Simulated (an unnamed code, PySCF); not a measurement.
What M06-2X cost for C3H9OSi

C3H9OSi (SMILES CO[Si](C)C) has 14 atoms, and is taken here as neutral and with spin multiplicity 2. A run at the M06-2X/def2-TZVP level (215 basis functions) needed 50 s in PySCF, on 1 thread of an Arm Neoverse V2.

Neighbour distances: Si–O 1.68 Å, Si–C 1.88 to 1.89 Å, C–O 1.40 Å, C–H 1.10 to 1.11 Å. Single point, computed with PySCF 2.14.0 (with in-house routines). Settings: def2-TZVP (215 functions); unrestricted; density fitting. M06-2X took 50 s on 1 thread of an Arm Neoverse V2. Result: energy −484.42891 hartree, dipole 0.92 D.

Another geometry was used too. Neighbour distances: Si–O 1.64 Å, Si–C 1.90 to 1.91 Å, C–O 1.39 Å, C–H 1.08 to 1.09 Å. Single point with forces, run with the unnamed code. Settings: pcseg-3 (601 functions); unrestricted HF. Result: energy −482.75639 hartree, dipole 1.03 D.

Each time is the wall time of a single run on a host shared with other jobs, which makes it rough. The results hold for the settings shown, and need not be converged.
